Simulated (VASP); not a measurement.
# V (Im-3m) in VASP: further runs, part 2 of 2

VASP 6.6.1.

## 4. Elastic constants, LDA, collinear spin, ferromagnetic start

Contents of INCAR:

```
ALGO     = Normal         # electronic algorithm
EDIFF    = 1E-8           # SCF threshold, eV
ENCUT    = 600            # plane-wave cutoff, eV
IBRION   = 6              # ionic algorithm
ISIF     = 3              # what is computed and relaxed
ISMEAR   = -1             # smearing method
ISPIN    = 2              # spin polarisation
LASPH    = T              # aspherical terms in the spheres
LCHARG   = F              # write CHGCAR
LMAXMIX  = 4              # l up to which the mixer works
LORBIT   = 11             # projections on sites
LREAL    = F              # projectors in reciprocal space
LWAVE    = F              # write WAVECAR
MAGMOM   = 2              # initial moments
NELM     = 150            # most SCF steps
NFREE    = 2            
NSW      = 1              # ionic steps
POTIM    = 0.015          # step
PREC     = Accurate       # precision mode
SIGMA    = 0.05           # smearing width, eV
```

Contents of KPOINTS:

```
k-points
0
Gamma
  9 9 9
```

Contents of POSCAR:

```
V
1.0
   -1.5143500000      1.5143500000      1.5143500000
    1.5143500000     -1.5143500000      1.5143500000
    1.5143500000      1.5143500000     -1.5143500000
V
1
Direct
    0.0000000000      0.0000000000      0.0000000000
```

Potentials or basis: VASP PAW LDA potentials, release 64 (V_sv).

Command:

```sh
cat potpaw_LDA.64/V_sv/POTCAR > POTCAR
mpirun -np 1 vasp_std > vasp.out
```

OUTCAR:

```text
EDIFF = 1E-8
   ENCUT = 600
   IBRION = 6
   ISIF = 3
   ISMEAR = -1
   ISPIN = 2
   LASPH = T
   LORBIT = 11
   LREAL = F
   NELM = 150
   NFREE = 2
   NSW = 1
   POTIM = 0.015
   PREC = Accurate

 ion  position               nearest neighbor table
   1  0.000  0.000  0.000-

  LATTYP: Found a body centered cubic cell.
 ALAT       =     3.0287000000

  Lattice vectors:

 A1 = (  -1.5143500000,   1.5143500000,   1.5143500000)
 A2 = (   1.5143500000,  -1.5143500000,   1.5143500000)
 A3 = (   1.5143500000,   1.5143500000,  -1.5143500000)

Analysis of symmetry for initial positions (statically):
=====================================================================
 Subroutine PRICEL returns:
 Original cell was already a primitive cell.

 Routine SETGRP: Setting up the symmetry group for a
 body centered cubic supercell.

 Subroutine GETGRP returns: Found 48 space group operations
 (whereof 48 operations were pure point group operations)
 out of a pool of 48 trial point group operations.

The static configuration has the point symmetry O_h .

Analysis of symmetry for dynamics (positions and initial velocities):
=====================================================================
 Subroutine PRICEL returns:
 Original cell was already a primitive cell.

 Routine SETGRP: Setting up the symmetry group for a
 body centered cubic supercell.

 Subroutine GETGRP returns: Found 48 space group operations
[... 716 lines left out ...]
      3     -27.6108      1.00000
      4     -27.6108      1.00000
      5       2.6541      1.00000
      6       9.5078      0.00121
      7       9.5078      0.00121
      8       9.5078      0.00121
      9      11.4242      0.00000
     10      11.4242      0.00000
     11      29.4072      0.00000
[... 350 lines left out ...]
  FREE ENERGIE OF THE ION-ELECTRON SYSTEM (eV)
  ---------------------------------------------------
  free  energy   TOTEN  =        -9.8755234158 eV

  energy  without entropy=       -9.8560192171  energy(sigma->0) =       -9.86577132

 INTERNAL STRAIN TENSORS FROM STRAINED CELLS
 ============================================

 INTERNAL STRAIN TENSOR FOR ION    1 for displacements in x,y,z  (eV/Angst):
          X           Y           Z          XY          YZ          ZX
  --------------------------------------------------------------------------------
  x     0.00000     0.00000     0.00000    -0.00000     0.00000     0.00000
  y     0.00000     0.00000     0.00000     0.00000    -0.00000     0.00000
  z    -0.00000     0.00000     0.00000    -0.00000     0.00000    -0.00000

 INTERNAL STRAIN TENSORS FROM DISPLACED ATOMS
 ============================================

 INTERNAL STRAIN TENSOR FOR ION    1 for displacements in x,y,z  (eV/Angst):
          X           Y           Z          XY          YZ          ZX
  --------------------------------------------------------------------------------
  x     0.00000     0.00000     0.00000     0.00000     0.00000     0.00000
  y     0.00000     0.00000     0.00000     0.00000     0.00000     0.00000
  z     0.00000     0.00000     0.00000     0.00000     0.00000     0.00000

 Eigenvectors and eigenvalues of the dynamical matrix
 ----------------------------------------------------

   1 f/i=    0.000000 THz     0.000000 2PiTHz    0.000000 cm-1     0.000000 meV
             X         Y         Z           dx          dy          dz
      0.000000  0.000000  0.000000     1.000000    0.000000    0.000000

   2 f/i=    0.000000 THz     0.000000 2PiTHz    0.000000 cm-1     0.000000 meV
             X         Y         Z           dx          dy          dz
      0.000000  0.000000  0.000000     0.000000    1.000000    0.000000

   3 f/i=    0.000000 THz     0.000000 2PiTHz    0.000000 cm-1     0.000000 meV
             X         Y         Z           dx          dy          dz
      0.000000  0.000000  0.000000     0.000000    0.000000    1.000000

--------------------------------------------------------------------------------------------------------

 ELASTIC MODULI CONTR FROM IONIC RELAXATION (kBar)
 Direction    XX          YY          ZZ          XY          YZ          ZX
 --------------------------------------------------------------------------------
 XX           0.0000      0.0000      0.0000      0.0000      0.0000      0.0000
 YY           0.0000      0.0000      0.0000      0.0000      0.0000      0.0000
 ZZ           0.0000      0.0000      0.0000      0.0000      0.0000      0.0000
 XY           0.0000      0.0000      0.0000      0.0000      0.0000      0.0000
 YZ           0.0000      0.0000      0.0000      0.0000      0.0000      0.0000
 ZX           0.0000      0.0000      0.0000      0.0000      0.0000      0.0000
 --------------------------------------------------------------------------------

 TOTAL ELASTIC MODULI (kBar)
 Direction    XX          YY          ZZ          XY          YZ          ZX
 --------------------------------------------------------------------------------
 XX        1861.2774   1278.9469   1278.9469      0.0000     -0.0000      0.0000
 YY        1278.9469   1861.2774   1278.9469      0.0000     -0.0000      0.0000
 ZZ        1278.9469   1278.9469   1861.2774     -0.0000     -0.0000      0.0000
 XY           0.0000      0.0000     -0.0000   -475.6213     -0.0000     -0.0000
 YZ          -0.0000     -0.0000     -0.0000     -0.0000   -475.6213     -0.0000
 ZX           0.0000      0.0000      0.0000     -0.0000     -0.0000   -475.6213
 --------------------------------------------------------------------------------

 total charge

# of ion       s       p       d       tot
------------------------------------------
    1        2.334   6.202   3.095  11.631

 magnetization (x)

# of ion       s       p       d       tot
------------------------------------------
    1        0.000   0.000  -0.000  -0.000
```

OSZICAR:

```text
N       E                     dE             d eps       ncg     rms          rms(c)
DAV:   1     0.958826338908E+02    0.95883E+02   -0.74991E+03  1540   0.141E+03
DAV:   2    -0.934317109637E+01   -0.10523E+03   -0.10274E+03  1558   0.370E+02
DAV:   3    -0.108223687232E+02   -0.14792E+01   -0.14684E+01  1687   0.514E+01
DAV:   4    -0.108303909493E+02   -0.80222E-02   -0.80220E-02  1720   0.413E+00
[... 173 lines left out ...]
DAV:   4    -0.987552213670E+01   -0.43079E-05   -0.32492E-04  1612   0.250E-01    0.477E-03
DAV:   5    -0.987552308360E+01   -0.94690E-06   -0.51971E-06  1600   0.309E-02    0.184E-03
DAV:   6    -0.987552341551E+01   -0.33192E-06   -0.48350E-08  1668   0.308E-03    0.109E-04
DAV:   7    -0.987552341578E+01   -0.26876E-09   -0.15745E-09   812   0.602E-04
  15 F= -.98755234E+01 E0= -.98657713E+01  d E =-.195042E-01  mag=    -0.0000
```

It took 2.5 min on 1 thread of Intel Xeon 6975P-C (Granite Rapids), shared host; peak memory 0.23 GiB.

Results:

```yaml
Net_moment: 0.00 μB per cell
Valence_electrons_inside_the_program's_atomic_spheres: V 11.63
Elastic_constants_C11_C12_C44: 168, 110, -48 GPa
Voigt_bulk_modulus: 129 GPa
```

Elastic tensor in Voigt notation (GPa, in the Cartesian axes of the cell as first typed):
```
168 110 110   0   0   0
110 168 110   0   0   0
110 110 168   0   0   0
  0   0   0 -48   0   0
  0   0   0   0 -48   0
  0   0   0   0   0 -48
```

Clamped-ion elastic tensor (GPa):
```
168 110 110   0   0   0
110 168 110   0   0   0
110 110 168   0   0   0
  0   0   0 -48   0   0
  0   0   0   0 -48   0
  0   0   0   0   0 -48
```

Pressure term: the cell is under a tension of 17.9 GPa (a pressure of −17.9 GPa), the mean of the first three numbers on OUTCAR's first "in kB" line. By the convention of its IBRION = 6 tables, VASP leaves the pressure out of the nine constants of the upper-left block (C11, C12, …, C33). The slopes of stress against strain, which give the moduli and decide stability, include it. So 17.9 GPa was taken from those nine, and the others, such as C44, are unchanged. That makes C11 168 GPa in place of 186, and the Voigt bulk modulus 129 GPa in place of 147. The table in the OUTCAR excerpt is as VASP printed it.

Caveat: the cell is under stress, which shifts elastic constants; the elastic tensor has a negative eigenvalue, so either the cell is unstable as it stands or the mesh is too thin.

## 5. Overview

```tsv
task	k mesh	cutoff (eV)	smearing	tolerance level	purpose	route	dipole correction	ions in elastic constants	moment (μB)
band structure	14 × 14 × 14	300	methfessel-paxton 0.1 eV	screening	bands	KPOINTS_OPT	-	-	0.00
band structure	20 × 20 × 20	520	methfessel-paxton 0.05 eV	screening	bands	KPOINTS_OPT	-	-	0.00
elastic constants	9 × 9 × 9	600	fermi-dirac 0.05 eV	-	-	-	no	relaxed	0.00
```

Alike in all rows: level LDA; potentials or basis VASP PAW LDA potentials, release 64 (V_sv); spin collinear, ferromagnetic start; cell as given.

Caveats: the cutoff is under 1.25 times the usual one of these potentials, so pressure, stress and relaxed cells hold a basis-set (Pulay) error (at least some runs); the cell stands under tension (at least some runs); the cell is under stress, which shifts elastic constants (at least some runs); the elastic tensor has a negative eigenvalue, so either the cell is unstable as it stands or the mesh is too thin (at least some runs).

Absolute energies hang on the potentials; compare differences alone.
